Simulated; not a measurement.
# How long does CCSD(T) take for C2H6BClO?

C2H6BClO has 11 atoms, and is taken here as neutral and with spin multiplicity 1. A run at the CCSD(T)/def2-TZVPP level (250 basis functions) needed 2.0 min, on 4 threads of an Arm Neoverse V2. Every run below took under five minutes.

Neighbour distances include: B–Cl 1.95 Å, C–O 1.30 Å, C–C 1.48 Å, B–C 1.57 Å. Single points, run with an electronic-structure code. Each one ran with 4 threads of an Arm Neoverse V2.

| Method | Basis | Energy (hartree) | Correlation energy (hartree) | HOMO–LUMO gap (eV) | Dipole (D) | Wall time | Notes |
| --- | --- | --- | --- | --- | --- | --- | --- |
| LDA | def2-TZVPP (250 functions) | −637.11858 | – | 3.33 | – | 1.1 s |  |
| BLYP-D4 | def2-TZVPP (250 functions) | −640.12048 | – | 3.50 | – | 1.9 s |  |
| B97M-V | def2-TZVPP (250 functions) | −640.04670 | – | 4.13 | – | 7.5 s |  |
| r²SCAN-D4 | def2-TZVPP (250 functions) | −640.04580 | – | 4.00 | 5.44 | 3.9 s | also forces |
| HSE06-D4 | def2-TZVPP (250 functions) | −639.79901 | – | 5.05 | – | 2.5 s |  |
| PBE0-D4 | def2-TZVPP (250 functions) | −639.81725 | – | 5.83 | – | 2.2 s |  |
| ωB97X-V | def2-TZVPP (250 functions) | −640.05234 | – | 10.50 | – | 6.5 s |  |
| B2PLYP | def2-TZVPP (250 functions) | −639.89231 | – | – | – | 4.4 s | 9 frozen orbitals |
| MP2 | def2-QZVPP (478 functions) | −639.31319 | −0.94552 | – | – | 18 s | 9 frozen orbitals |
| RPA@PBE | def2-TZVPP (250 functions) | −639.74086 | −1.45623 | – | – | 4.3 s | 9 frozen orbitals |
| CCSD(T) | def2-TZVPP (250 functions) | −639.31153 | −0.96502 | – | – | 2.0 min | 9 frozen orbitals |

On like hardware and at like settings, B2PLYP/def2-TZVPP took about 4.0 times as long as LDA/def2-TZVPP, RPA@PBE/def2-TZVPP about 3.9 times and CCSD(T)/def2-TZVPP about 110 times. No ratio to LDA/def2-TZVPP is drawn for r²SCAN-D4/def2-TZVPP or MP2/def2-QZVPP, since the runs differ in settings.

The CCSD(T)/def2-TZVPP run was launched with `dft run in.yaml --threads 4 --pin off --events-out ev --progress --plain --max-ram 10444MiB`.

Each time is the wall time of a single run on a shared host, where other jobs can slow it. The times of the program are those of a development build of December 2026. Unless noted, its times include a search for a lower state from other starts. The results hold for the settings shown, and need not be converged.
